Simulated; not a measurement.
# What PBE and r²SCAN cost for Zr2CuH2

The system is a crystal of composition Zr2CuH2. A run at the r²SCAN level (5 atoms, 8×8×8 k mesh) finished in 6.9 s, on 1 thread of an Intel Xeon 6975P-C (Granite Rapids). Every run below took under ten minutes.

Cell: 5 atoms, space group I4/mmm, edges of 6.330 Å, angles of 150.2°, 150.2° and 42.7°, 12.52 Å³ per atom. Single points with forces and stress, computed with an electronic-structure code. Settings: no spin polarisation.
- PBE (plane waves to 420 eV with PAW; 11×11×11 mesh): 4.1 s on 2 threads of an Arm Neoverse V2; no gap, pressure 1.0 GPa, largest force 0.013 eV/Å
- r²SCAN (plane waves to 500 eV with PAW; 8×8×8 mesh): 6.9 s on 1 thread of an Intel Xeon 6975P-C (Granite Rapids); no gap, pressure −0.3 GPa, largest force 0.010 eV/Å

No ratio is drawn from the two times, since the runs differ in hardware and settings.

The starting cell is the same as above. Relaxation of cell and atoms, computed with an electronic-structure code. Further output: fields on a grid. Settings: plane waves to 500 eV with PAW; a 16×16×16 k mesh; no spin polarisation. r²SCAN took 4.9 min on 1 thread of an Intel Xeon 6975P-C (Granite Rapids). Result: relaxed volume 12.49 Å³/atom, no gap.

The r²SCAN (single point) run was launched with `dft run input.yaml --threads 1 --pin off --max-ram 2560MiB --backend cpu --events-out ev --progress --plain --runs-dir out`.

Times are wall-clock times, each measured once on a host shared with other jobs, which makes it rough. The program was a development build of December 2026, and later builds may differ in speed. The results hold for the settings shown, and need not be converged.
